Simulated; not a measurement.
The cost of calculations on Nb3

Nb3 has 3 atoms, and is taken here with a charge of +1 and with spin multiplicity 3, which need not be its ground state. A run at the RPA@PBE/def2-TZVP level (120 basis functions) finished in 3.9 s, on 4 threads of an Arm Neoverse V1, building on an earlier run. Every run below took under five minutes.

Neighbour distances: Nb–Nb 2.37 Å. Single points, computed with an electronic-structure code. Settings: def2-TZVP (120 functions); unrestricted; core potential; started from an earlier run. Hardware for each run: 4 threads of an Arm Neoverse V1.

Method      Energy (hartree)  Correlation energy (hartree)  Wall time  Notes
LDA         −170.25149        –                             1.3 s      no search from other starts
PBE-D4      −170.65479        –                             2.7 s      no search from other starts
B97M-V      −170.55183        –                             12 s       no search from other starts
r²SCAN-D4   −170.63259        –                             16 s       no search from other starts
PBE0-D4     −170.50067        –                             20 s
r²SCANh-D4  −170.56366        –                             21 s       no search from other starts
ωB97X-V     −170.33253        –                             88 s       no search from other starts
RPA@PBE     −170.18985        −1.64045                      3.9 s      no frozen orbitals; no search from other starts

No ratio to PBE-D4 is drawn for the higher levels, because of different settings or a start from an earlier run. ⟨S²⟩ of the unrestricted determinant reaches 2.30, against 2.00 for a pure spin state.

The RPA@PBE run was launched with:
    dft run in.yaml --threads 4 --pin off --events-out ev --progress --plain --max-ram 3916MiB

Each time is the wall time of a single run on a host shared with other jobs, which makes it rough. The program was a development build of December 2026, and later builds may differ in speed. Unless noted, its times include a search for a lower state from other starts. Results belong to these settings; their convergence is not shown here.
